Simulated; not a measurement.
# C2H5AlSi: results and run times by method

C2H5AlSi has 9 atoms, and is taken here as neutral and with spin multiplicity 1. A run at the CCSD(T)/def2-TZVPP level (216 basis functions) finished in 74 s, on 2 threads of an Arm Neoverse V1.

Neighbour distances include: Al–Si 2.76 Å, Si–C 1.86 Å, Al–C 1.94 Å, C–C 1.34 Å. Single points, computed with an electronic-structure code. Settings: def2-TZVPP (216 functions). Hardware for each run: 2 threads of an Arm Neoverse V1.

| Method | Energy (hartree) | Correlation energy (hartree) | HOMO–LUMO gap (eV) | Wall time | Notes |
| --- | --- | --- | --- | --- | --- |
| PBE-D4 | −610.69710 | – | – | 3.6 s |  |
| r²SCAN-D4 | −610.98048 | – | – | 7.0 s |  |
| B3LYP-D4 | −611.15051 | – | – | 3.9 s |  |
| PBE0-D4 | −610.75360 | – | 3.16 | 4.2 s |  |
| ωB97M-V | −611.00789 | – | – | 13 s |  |
| CCSD(T) | −610.02462 | −0.58000 | – | 74 s | 12 frozen orbitals |

With matching settings and hardware, r²SCAN-D4 took about 2.0 times as long as PBE-D4, ωB97M-V about 3.7 times and CCSD(T) about 21 times.

The CCSD(T) run was launched with `dft run in.yaml --threads 2 --pin off --events-out ev --progress --plain --max-ram 4352MiB`.

Each time is the wall time of a single run on a host shared with other jobs, which makes it rough. The program was a development build of December 2026, and later builds may differ in speed. Unless noted, its times include a search for a lower state from other starts. The results hold for the settings shown, and need not be converged.
